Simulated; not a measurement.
# What r²SCAN and CCSD(T) cost for C4H5Cl

C4H5Cl (SMILES C=CC=CCl) has 10 atoms, and is taken here as neutral and with spin multiplicity 1. A run at the CCSD(T)/def2-SVP level (99 basis functions) took 9.3 s, on 2 threads of an Intel Xeon at 2.7 GHz.

Neighbour distances: C–Cl 1.74 Å, C–C 1.35 to 1.45 Å, C–H 1.10 Å. Single points, computed with an electronic-structure code. Each one ran with 2 threads of an Intel Xeon at 2.7 GHz.

| Method | Basis | Energy (hartree) | Correlation energy (hartree) | Wall time | Notes |
| --- | --- | --- | --- | --- | --- |
| MP2 | def2-TZVPP (236 functions) | −614.74012 | −0.83437 | 7.8 s | 9 frozen orbitals |
| CCSD(T) | def2-SVP (99 functions) | −614.31954 | −0.74336 | 9.3 s | 9 frozen orbitals |

No ratio is drawn from the two times, since the runs differ in settings.

Neighbour distances at the start: C–Cl 1.77 Å, C–C 1.30 to 1.53 Å, C–H 1.03 to 1.13 Å. Geometry optimisation, computed with an electronic-structure code. Settings: def2-SVP (99 functions); unrestricted. B3LYP-D4 took 77 s on 2 threads of an Intel Xeon Platinum 8259CL (Cascade Lake). Result: energy −615.36057 hartree, dipole 1.20 D.

Another geometry was used too. Neighbour distances: C–Cl 1.72 Å, C–C 1.33 to 1.44 Å, C–H 1.08 Å. Single point, run with an electronic-structure code. Settings: def2-SVP (99 functions); no search from other starts. r²SCAN-D4 took 3.3 s on 2 threads of an Intel Xeon at 2.5 GHz (Skylake/Cascade Lake). Result: energy −615.20486 hartree, HOMO–LUMO gap 4.07 eV.

The CCSD(T)/def2-SVP run was launched with `dft run input.yaml --threads 2 --pin off --max-ram 4350MiB --events-out events.jsonl --progress --plain --runs-dir runs`.

Times are wall-clock times, each measured once on a host shared with other jobs, which makes it rough. The program was a development build of December 2026, and later builds may differ in speed. Unless noted, its times include a search for a lower state from other starts. The results hold for the settings shown, and need not be converged.
